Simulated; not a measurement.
What HF and PBE0 cost for NaLiF

NaLiF has 3 atoms, and is taken here as neutral and with spin multiplicity 2. A run at the PBE0-D4/def2-SVPD level (53 basis functions) needed 3.3 s, on 1 thread of an Intel Xeon Platinum 8488C (Sapphire Rapids). Every run below took under ten seconds.

Neighbour distances: Li–F 1.69 Å. No bond of normal length joins LiF and Na, which come within 2.79 Å. Single points with forces, run with an electronic-structure code. Settings: unrestricted.

Method   Basis                      Energy (hartree)  Dipole (D)  Wall time  Hardware
HF       def2-TZVPD (92 functions)  −268.85203        6.32        0.62 s     1 thread, AMD EPYC 9R45 (Zen 5)
PBE0-D4  def2-SVPD (53 functions)   −269.36875        3.51        3.3 s      1 thread, Intel Xeon Platinum 8488C (Sapphire Rapids)

No cost ratio is given, since the runs differ in hardware and settings.

The PBE0-D4/def2-SVPD run was launched with:
    dft run input.yaml --threads 1 --pin off --max-ram 2560MiB --backend cpu --events-out ev --progress --plain --runs-dir out

Times are wall-clock times, each measured once on a shared host, where other jobs can slow it. The times of the program are those of a development build of December 2026. Unless noted, its times include a search for a lower state from other starts. Results belong to these settings; their convergence is not shown here.
